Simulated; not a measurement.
# What PBE and PBE0 cost for Os4

Os4 has 4 atoms, and is taken here as neutral and with spin multiplicity 1. A run at the PBE0-D4/def2-TZVP level (160 basis functions) needed 19 s, on 4 threads of an Arm Neoverse V1, building on an earlier run. Every run below took under five minutes.

Neighbour distances: Os–Os 2.31 to 2.48 Å. Single points, computed with an electronic-structure code. Settings: def2-TZVP (160 functions); no search from other starts; core potential; started from an earlier run. Each one ran with 4 threads of an Arm Neoverse V1.

| Method | Energy (hartree) | HOMO–LUMO gap (eV) | Dipole (D) | Wall time | Notes |
| --- | --- | --- | --- | --- | --- |
| PBE-D4 | −362.87088 | 0.13 | 0.47 | 7.5 s | also forces |
| r²SCAN-D4 | −362.78532 | 0.32 | – | 9.0 s |  |
| CAM-B3LYP-D4 | −362.25455 | 3.61 | – | 31 s |  |
| PBE0-D4 | −362.51203 | 1.68 | – | 19 s |  |
| ωB97M-V | −362.06731 | 5.36 | – | 96 s |  |

No ratio to PBE-D4 is drawn for the higher levels, since the runs differ in settings.

The PBE0-D4 run was launched with `dft run in.yaml --threads 4 --pin off --events-out ev --progress --plain --max-ram 3916MiB`.

Times are wall-clock times, each measured once on a host shared with other jobs, which makes it rough. The program was a development build of December 2026, and later builds may differ in speed. The results hold for the settings shown, and need not be converged.
